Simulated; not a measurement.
# InSi71N95: results and run times by method

The system is a supercell of composition InSi71N95. A run at the HSE06 level (167 atoms, 1×1×1 k mesh) finished in 6.0 min, on 8 threads of an Intel Xeon at 2.7 GHz. Every run below took under ten minutes.

Cell: 167 atoms, edges of 13.273, 13.273 and 11.705 Å, angles of 90°, 90° and 120°, 10.69 Å³ per atom. Single points with forces, run with an electronic-structure code. Settings: no spin polarisation. Each one ran with 8 threads of an Intel Xeon at 2.7 GHz.
- PBE (plane waves to 420 eV with PAW (an earlier set); 1×1×1 shifted mesh): 43 s; gap 2.37 eV, largest force 0.032 eV/Å
- r²SCAN (plane waves to 500 eV with PAW (an earlier set); 1×1×1 mesh): 38 s; gap 2.56 eV, largest force 0.249 eV/Å
- HSE06 (plane waves to 420 eV with PAW (an earlier set); 1×1×1 mesh): 6.0 min; gap 3.40 eV, largest force 0.489 eV/Å

No ratio to PBE is drawn for r²SCAN or HSE06, since the runs differ in settings.

The HSE06 run was launched with `dft run input.yaml --threads 8 --pin off --max-ram 19783MiB --backend cpu --events-out ev --progress --plain --runs-dir out`.

Each time is the wall time of a single run on a shared host, where other jobs can slow it. The program was a development build of December 2026, and later builds may differ in speed. Gaps lie between the cell's highest filled and lowest empty level on the k mesh. Results belong to these settings; their convergence is not shown here.
